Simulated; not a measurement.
Timings for CH2FGe: HF and r²SCAN

CH2FGe has 5 atoms, and is taken here with a charge of −1 and with spin multiplicity 1. A run at the r²SCAN-D4/def2-SVPD level (97 basis functions) finished in 1.5 s, on 2 threads of an Intel Xeon Platinum 8375C (Ice Lake). Every run below took under ten seconds.

Neighbour distances: C–F 1.50 Å, C–H 1.13 Å. No bond of normal length joins CH2F and Ge, which come within 2.51 Å. Single points, run with an electronic-structure code. Each one ran with 2 threads of an Intel Xeon Platinum 8375C (Ice Lake).

Method     Basis                     Energy (hartree)  Wall time  Notes
r²SCAN-D4  def2-SVPD (97 functions)  −2215.56976       1.5 s      no search from other starts
HF         STO-3G (30 functions)     −2187.90957       0.34 s

No cost ratio is given, since the runs differ in settings.

The r²SCAN-D4/def2-SVPD run was launched with:
    dft run input.yaml --threads 2 --pin off --max-ram 4350MiB --events-out events.jsonl --progress --plain --runs-dir runs

Times are wall-clock times, each measured once on a shared host, where other jobs can slow it. The times of the program are those of a development build of December 2026. Unless noted, its times include a search for a lower state from other starts. Results belong to these settings; their convergence is not shown here.
